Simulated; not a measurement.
# CH3Cl3Zr: results and run times by method

CH3Cl3Zr (SMILES [CH3][Zr]([Cl])([Cl])[Cl]) has 8 atoms, and is taken here as neutral and with spin multiplicity 1. A run at the CCSD(T)/def2-TZVPP level (255 basis functions) needed 4.6 min, on 4 threads of an Arm Neoverse V1. Every run below took under five minutes.

Neighbour distances: Zr–Cl 2.33 Å, Zr–C 2.18 Å, C–H 1.10 Å. Single points, computed with an electronic-structure code. Settings: core potential. Hardware for each run: 4 threads of an Arm Neoverse V1.

| Method | Basis | Energy (hartree) | Correlation energy (hartree) | HOMO–LUMO gap (eV) | Dipole (D) | Wall time | Notes |
| --- | --- | --- | --- | --- | --- | --- | --- |
| BLYP-D4 | def2-TZVPP (255 functions) | −1467.83427 | – | 4.12 | – | 3.1 s |  |
| revPBE-D4 | def2-TZVPP (255 functions) | −1467.66889 | – | 4.15 | – | 2.9 s |  |
| B97M-V | def2-TZVPP (255 functions) | −1467.54009 | – | 4.75 | – | 12 s |  |
| r²SCAN-D4 | def2-TZVPP (255 functions) | −1467.79364 | – | 4.61 | 1.33 | 7.0 s | also forces |
| BHLYP-D4 | def2-TZVPP (255 functions) | −1467.77191 | – | 8.60 | – | 4.8 s |  |
| HSE06-D4 | def2-TZVPP (255 functions) | −1467.34052 | – | 5.55 | – | 5.0 s |  |
| PBE0-D4 | def2-TZVPP (255 functions) | −1467.36747 | – | 6.33 | – | 4.6 s |  |
| B2PLYP | def2-TZVPP (255 functions) | −1467.36572 | – | – | – | 7.5 s | 16 frozen orbitals |
| MP2 | def2-QZVPP (438 functions) | −1466.21764 | −1.21231 | – | – | 18 s | 16 frozen orbitals |
| RPA@PBE | def2-TZVPP (255 functions) | −1466.63430 | −1.74873 | – | – | 7.0 s | 16 frozen orbitals |
| CCSD(T) | def2-TZVPP (255 functions) | −1466.15696 | −1.19586 | – | – | 4.6 min | 16 frozen orbitals |

On like hardware and at like settings, B2PLYP/def2-TZVPP took about 2.4 times as long as BLYP-D4/def2-TZVPP, RPA@PBE/def2-TZVPP about 2.3 times and CCSD(T)/def2-TZVPP about 88 times. No ratio to BLYP-D4/def2-TZVPP is drawn for r²SCAN-D4/def2-TZVPP or MP2/def2-QZVPP, since the runs differ in settings.

The CCSD(T)/def2-TZVPP run was launched with `dft run in.yaml --threads 4 --pin off --events-out ev --progress --plain --max-ram 10444MiB`.

Times are wall-clock times, each measured once on a host shared with other jobs, which makes it rough. The program was a development build of December 2026, and later builds may differ in speed. Unless noted, its times include a search for a lower state from other starts. Results belong to these settings; their convergence is not shown here.
